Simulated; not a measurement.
# Timings for C4H2FO2: r²SCAN, CCSD(T) and more

C4H2FO2 (SMILES [O-]c1occc1F) has 9 atoms, and is taken here with a charge of −1 and with spin multiplicity 1. A run at the CCSD(T)/def2-SVPD level (165 basis functions) took 41 s, on 4 threads of an Arm Neoverse V2. Every run below took under a minute.

Neighbour distances: C–F 1.36 Å, C–O 1.24 to 1.41 Å, C–C 1.37 to 1.41 Å, C–H 1.09 Å. Single points, computed with an electronic-structure code. Hardware for each run: 4 threads of an Arm Neoverse V2.
- MP2 (def2-TZVPPD, 302 functions; 7 frozen orbitals): 6.3 s; energy −403.28997 hartree, correlation energy −1.35747 hartree
- CCSD(T) (def2-SVPD, 165 functions; 7 frozen orbitals): 41 s; energy −402.65991 hartree, correlation energy −1.18259 hartree

No ratio is drawn from the two times, since the runs differ in settings.

Another geometry was used too. Neighbour distances: C–F 1.38 Å, C–O 1.24 to 1.40 Å, C–C 1.36 to 1.41 Å, C–H 1.07 to 1.08 Å. Single point, computed with an electronic-structure code. Settings: def2-SVPD (165 functions); no search from other starts. r²SCAN-D4 took 1.8 s on 4 threads of an Arm Neoverse V2. Result: energy −403.45009 hartree.

The CCSD(T)/def2-SVPD run was launched with `dft run input.yaml --threads 4 --pin off --max-ram 7830MiB --events-out events.jsonl --progress --plain --runs-dir runs`.

Each time is the wall time of a single run on a host shared with other jobs, which makes it rough. The program was a development build of December 2026, and later builds may differ in speed. Unless noted, its times include a search for a lower state from other starts. Results belong to these settings; their convergence is not shown here.
